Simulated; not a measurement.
# The cost of calculations on Li3RhH4

The system is a crystal of composition Li3RhH4. A relaxation of cell and atoms at the r²SCAN level (16 atoms, 8×8×4 k mesh) finished in 1.9 min, on 1 thread of an AMD EPYC 7B13 (Zen 3). Every run below took under five minutes.

Starting cell: 16 atoms, space group Cmcm, edges of 4.813, 4.813 and 8.767 Å, angles of 90°, 90° and 134.3°, 9.08 Å³ per atom. Relaxations of cell and atoms, computed with an electronic-structure code. Settings: an 8×8×4 k mesh; no spin polarisation.

| Method | Basis | Relaxed volume (Å³/atom) | Gap (eV) | Wall time | Hardware |
| --- | --- | --- | --- | --- | --- |
| PBE | PAW, 420 eV | 9.29 | 0.70 | 40 s | 1 thread, AMD EPYC 9R45 (Zen 5) |
| r²SCAN | PAW, 500 eV | 9.16 | 0.81 | 1.9 min | 1 thread, AMD EPYC 7B13 (Zen 3) |

No ratio is drawn from the two times, since the runs differ in hardware and settings.

The r²SCAN run was launched with `dft run input.yaml --threads 1 --pin off --max-ram 2560MiB --backend cpu --events-out ev --progress --plain --runs-dir out`.

Each time is the wall time of a single run on a host shared with other jobs, which makes it rough. The times of the program are those of a development build of December 2026. Gaps are read on the k mesh, which can miss the band edges. Results belong to these settings; their convergence is not shown here.
